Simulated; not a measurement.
# CH2ClSi: results and run times by method

CH2ClSi (SMILES C=[Si-]Cl) has 5 atoms, and is taken here with a charge of −1 and with spin multiplicity 1. A run at the CCSD(T)/def2-TZVPPD level (170 basis functions) finished in 20 s, on 2 threads of an Arm Neoverse V1.

Neighbour distances: Si–Cl 2.24 Å, Si–C 1.74 Å, C–H 1.09 Å. Single points, run with an electronic-structure code. Settings: def2-TZVPPD (170 functions). Hardware for each run: 2 threads of an Arm Neoverse V1.
- PBE-D4: 1.6 s; energy −788.70092 hartree
- r²SCAN-D4: 3.6 s; energy −789.00189 hartree
- B3LYP-D4: 2.6 s; energy −789.13215 hartree
- PBE0-D4: 2.1 s; energy −788.76376 hartree, HOMO–LUMO gap 4.94 eV
- ωB97M-V: 7.0 s; energy −789.02422 hartree
- CCSD(T) (11 frozen orbitals): 20 s; energy −788.06214 hartree, correlation energy −0.54380 hartree

On like hardware and at like settings, r²SCAN-D4 took about 2.2 times as long as PBE-D4, ωB97M-V about 4.4 times and CCSD(T) about 12 times.

The CCSD(T) run was launched with `dft run in.yaml --threads 2 --pin off --events-out ev --progress --plain --max-ram 4352MiB`.

Times are wall-clock times, each measured once on a host shared with other jobs, which makes it rough. The times of the program are those of a development build of December 2026. Unless noted, its times include a search for a lower state from other starts. Results belong to these settings; their convergence is not shown here.
